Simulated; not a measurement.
# C3H5Na at 2 levels of theory: results, times and hardware

C3H5Na has 9 atoms, and is taken here as neutral and with spin multiplicity 1. A run at the r²SCAN-D4/def2-SVP level (82 basis functions) finished in 1.9 s, on 2 threads of an Arm Neoverse V1. Every run below took under ten seconds.

Neighbour distances: Na–C 2.31 Å, C–C 1.32 to 1.48 Å, C–H 1.08 to 1.10 Å. Single points, computed with an electronic-structure code. Each one ran with 2 threads of an Arm Neoverse V1.

| Method | Basis | Energy (hartree) | Wall time | Notes |
| --- | --- | --- | --- | --- |
| r²SCAN-D4 | def2-SVP (82 functions) | −279.30006 | 1.9 s | no search from other starts |
| HF | STO-3G (29 functions) | −274.87067 | 0.12 s |  |

No ratio is drawn from the two times, since the runs differ in settings.

The r²SCAN-D4/def2-SVP run was launched with `dft run input.yaml --threads 2 --pin off --max-ram 4350MiB --events-out events.jsonl --progress --plain --runs-dir runs`.

Each time is the wall time of a single run on a shared host, where other jobs can slow it. The program was a development build of December 2026, and later builds may differ in speed. Unless noted, its times include a search for a lower state from other starts. The results hold for the settings shown, and need not be converged.
